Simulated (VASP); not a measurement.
# What PBE and r²SCAN cost for Pt

The system is a crystal of composition Pt. A run at the r²SCAN level (4 atoms, 6×6×4 k mesh) finished in 3.3 min in VASP, with 1 MPI rank on an Intel Xeon Platinum 8488C (Sapphire Rapids). Every run below took under five minutes.

Cell: 4 atoms, space group Cmce, edges of 5.253, 5.253 and 4.180 Å, angles of 90°, 90° and 145°, 16.54 Å³ per atom. Single points with forces and stress, run with VASP 6.6.1. Settings: plane waves to 520 eV with PAW (Pt); a 6×6×4 k mesh; no spin polarisation.
- PBE: 29 s with 1 MPI rank on an Intel Xeon 6975P-C (Granite Rapids); no gap, pressure 141.3 GPa, largest force 18.976 eV/Å
- PBEsol: 61 s with 1 MPI rank on an Intel Xeon Platinum 8259CL (Cascade Lake); no gap, pressure 131.7 GPa, largest force 18.339 eV/Å
- r²SCAN: 3.3 min with 1 MPI rank on an Intel Xeon Platinum 8488C (Sapphire Rapids); no gap, pressure 138.4 GPa, largest force 18.732 eV/Å

No ratio to PBE is drawn for r²SCAN, since the runs differ in hardware. The forces show that the atoms are well away from equilibrium. The time of r²SCAN includes a first step with PBE, which took 56 s.

Each step of the r²SCAN run was launched with `mpirun -np 1 vasp_std > vasp.out`.

Times are wall-clock times, each measured once on a host shared with other jobs, which makes it rough. The results hold for the settings shown, and need not be converged.
